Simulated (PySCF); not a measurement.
C7H8ClF: results and run times by method

C7H8ClF (SMILES C=C1C(=CCF)CC1Cl) has 17 atoms, and is taken here as neutral and with spin multiplicity 1. An NMR calculation at the PBE0/pcSseg-1 level (200 basis functions) needed 28 s in PySCF, on 1 thread of an Arm Neoverse V2. Every run below took under a minute.

Neighbour distances: C–Cl 1.78 Å, C–F 1.37 Å, C–C 1.32 to 1.54 Å, C–H 1.08 to 1.10 Å. NMR calculations with field gradients, computed with PySCF 2.14.0 (with in-house routines). Settings: pcSseg-1 (200 functions); density fitting. Each one ran with 1 thread of an Arm Neoverse V2.

Method  Mean C shielding (ppm)  Mean H shielding (ppm)  HOMO–LUMO gap (eV)  Wall time  Notes
KT2     84.3                    26.79                   3.47                52 s       also a triplet excitation and fields on a grid
PBE0    81.4                    26.85                   5.37                28 s

No ratio is drawn from the two times, since the runs differ in settings.

Each time is the wall time of a single run on a host shared with other jobs, which makes it rough. The results hold for the settings shown, and need not be converged.
